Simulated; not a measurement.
# C2H3BO at 6 levels of theory: results, times and hardware

C2H3BO has 7 atoms, and is taken here as neutral and with spin multiplicity 1. A run at the CCSD(T)/def2-TZVPP level (166 basis functions) needed 34 s, on 2 threads of an Arm Neoverse V1. Every run below took under a minute.

Neighbour distances: C–C 1.21 Å, B–C 1.52 Å, O–H 0.96 Å, C–H 1.08 Å. No bond of normal length joins C2HB and H2O, which come within 2.01 Å. Single points, computed with an electronic-structure code. Settings: def2-TZVPP (166 functions). Each one ran with 2 threads of an Arm Neoverse V1.

| Method | Energy (hartree) | Correlation energy (hartree) | HOMO–LUMO gap (eV) | Wall time | Notes |
| --- | --- | --- | --- | --- | --- |
| PBE-D4 | −177.74677 | – | – | 1.5 s |  |
| r²SCAN-D4 | −177.86222 | – | – | 3.1 s |  |
| B3LYP-D4 | −177.98992 | – | – | 2.1 s |  |
| PBE0-D4 | −177.75357 | – | 3.90 | 2.1 s |  |
| ωB97M-V | −177.90976 | – | – | 6.0 s |  |
| CCSD(T) | −177.61434 | −0.68210 | – | 34 s | 4 frozen orbitals |

With matching settings and hardware, r²SCAN-D4 took about 2.1 times as long as PBE-D4, ωB97M-V about 4.0 times and CCSD(T) about 22 times.

The CCSD(T) run was launched with `dft run in.yaml --threads 2 --pin off --events-out ev --progress --plain --max-ram 4352MiB`.

Each time is the wall time of a single run on a host shared with other jobs, which makes it rough. The times of the program are those of a development build of December 2026. Unless noted, its times include a search for a lower state from other starts. Results belong to these settings; their convergence is not shown here.
